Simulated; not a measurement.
# C2H5BO: results and run times by method

C2H5BO has 9 atoms, and is taken here as neutral and with spin multiplicity 1. A run at the CCSD(T)/def2-TZVPP level (194 basis functions) finished in 57 s, on 2 threads of an Arm Neoverse V1. Every run below took under a minute.

Neighbour distances include: C–C 1.37 Å, B–C 1.46 to 1.56 Å, O–H 0.96 to 0.98 Å, C–H 1.09 to 1.18 Å. No bond of normal length joins C2H3B and H2O, which come within 2.02 Å. Single points, run with an electronic-structure code. Settings: def2-TZVPP (194 functions). Each one ran with 2 threads of an Arm Neoverse V1.

| Method | Energy (hartree) | Correlation energy (hartree) | HOMO–LUMO gap (eV) | Wall time | Notes |
| --- | --- | --- | --- | --- | --- |
| PBE-D4 | −178.98827 | – | – | 1.7 s |  |
| r²SCAN-D4 | −179.10940 | – | – | 3.7 s |  |
| B3LYP-D4 | −179.23035 | – | – | 2.5 s |  |
| PBE0-D4 | −179.00030 | – | 5.85 | 2.5 s |  |
| ωB97M-V | −179.13761 | – | – | 8.0 s |  |
| CCSD(T) | −178.83988 | −0.73193 | – | 57 s | 4 frozen orbitals |

At the same numerical settings on the same kind of machine, r²SCAN-D4 took about 2.2 times as long as PBE-D4, ωB97M-V about 4.7 times and CCSD(T) about 34 times.

The CCSD(T) run was launched with `dft run in.yaml --threads 2 --pin off --events-out ev --progress --plain --max-ram 4352MiB`.

Each time is the wall time of a single run on a shared host, where other jobs can slow it. The times of the program are those of a development build of December 2026. Unless noted, its times include a search for a lower state from other starts. Results belong to these settings; their convergence is not shown here.
